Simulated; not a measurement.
# Timings for SnSi2H5Cl: HF and r²SCAN

SnSi2H5Cl (SMILES [SiH2]=[SnH][SiH2]Cl) has 9 atoms, and is taken here as neutral and with spin multiplicity 1. A run at the r²SCAN-D4/def2-SVP level (105 basis functions) finished in 1.1 s, on 2 threads of an Intel Xeon 6975P-C (Granite Rapids). Every run below took under ten seconds.

Neighbour distances: Sn–Si 2.51 to 2.61 Å, Si–Cl 2.02 Å, Sn–H 1.77 Å, Si–H 1.46 to 1.47 Å. Single points, computed with an electronic-structure code. Hardware for each run: 2 threads of an Intel Xeon 6975P-C (Granite Rapids).

| Method | Basis | Energy (hartree) | HOMO–LUMO gap (eV) | Wall time | Notes |
| --- | --- | --- | --- | --- | --- |
| r²SCAN-D4 | def2-SVP (105 functions) | −1256.13791 | 1.79 | 1.1 s | no search from other starts; core potential |
| HF | STO-3G (59 functions) | −6991.96755 | – | 0.52 s |  |

No cost ratio is given, since the runs differ in settings.

The r²SCAN-D4/def2-SVP run was launched with `dft run input.yaml --threads 2 --pin off --max-ram 4350MiB --events-out events.jsonl --progress --plain --runs-dir runs`.

Times are wall-clock times, each measured once on a host shared with other jobs, which makes it rough. The program was a development build of December 2026, and later builds may differ in speed. Unless noted, its times include a search for a lower state from other starts. Results belong to these settings; their convergence is not shown here.
